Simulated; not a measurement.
# Si63C at 3 levels of theory: results, times and hardware

The system is a supercell of composition Si63C. A relaxation of the atoms at the r²SCAN level (64 atoms, 2×2×2 shifted k mesh) finished in 2.5 min, on 8 threads of an Arm Neoverse N1.

Starting cell: 64 atoms, edges of 10.862 Å, angles of 90°, 20.02 Å³ per atom. Relaxations of the atoms, computed with an electronic-structure code. Settings: a 2×2×2 shifted k mesh; no spin polarisation.
- LDA (plane waves to 420 eV with PAW): 56 s on 8 threads of an Intel Xeon Platinum 8259CL (Cascade Lake); gap 1.02 eV
- PBE (plane waves to 420 eV with PAW): 69 s on 8 threads of an Arm Neoverse N1; gap 1.11 eV
- r²SCAN (plane waves to 500 eV with PAW): 2.5 min on 8 threads of an Arm Neoverse N1; gap 1.32 eV

No ratio to PBE is drawn for r²SCAN, since the runs differ in settings.

The r²SCAN run was launched with `dft run input.yaml --threads 8 --pin off --max-ram 18432MiB --backend cpu --events-out ev --progress --plain --runs-dir out`.

Each time is the wall time of a single run on a host shared with other jobs, which makes it rough. The times of the program are those of a development build of December 2026. Gaps lie between the cell's highest filled and lowest empty level on the k mesh. Results belong to these settings; their convergence is not shown here.
